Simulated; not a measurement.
# The cost of calculations on C3H8AlGa

C3H8AlGa has 13 atoms, and is taken here as neutral and with spin multiplicity 1. A run at the r²SCAN-D4/def2-SVP level (132 basis functions) took 3.6 s, on 2 threads of an Arm Neoverse V1. Every run below took under ten seconds.

Neighbour distances include: Ga–C 2.17 Å, Al–C 1.98 Å, C–C 1.52 to 1.56 Å, Al–H 1.56 to 1.57 Å. Single points, computed with an electronic-structure code. Hardware for each run: 2 threads of an Arm Neoverse V1.
- r²SCAN-D4 (def2-SVP, 132 functions; no search from other starts): 3.6 s; energy −2285.84744 hartree
- HF (STO-3G, 50 functions): 2.6 s; energy −2256.67558 hartree

No cost ratio is given, since the runs differ in settings.

The r²SCAN-D4/def2-SVP run was launched with `dft run input.yaml --threads 2 --pin off --max-ram 4350MiB --events-out events.jsonl --progress --plain --runs-dir runs`.

Each time is the wall time of a single run on a shared host, where other jobs can slow it. The program was a development build of December 2026, and later builds may differ in speed. Unless noted, its times include a search for a lower state from other starts. The results hold for the settings shown, and need not be converged.
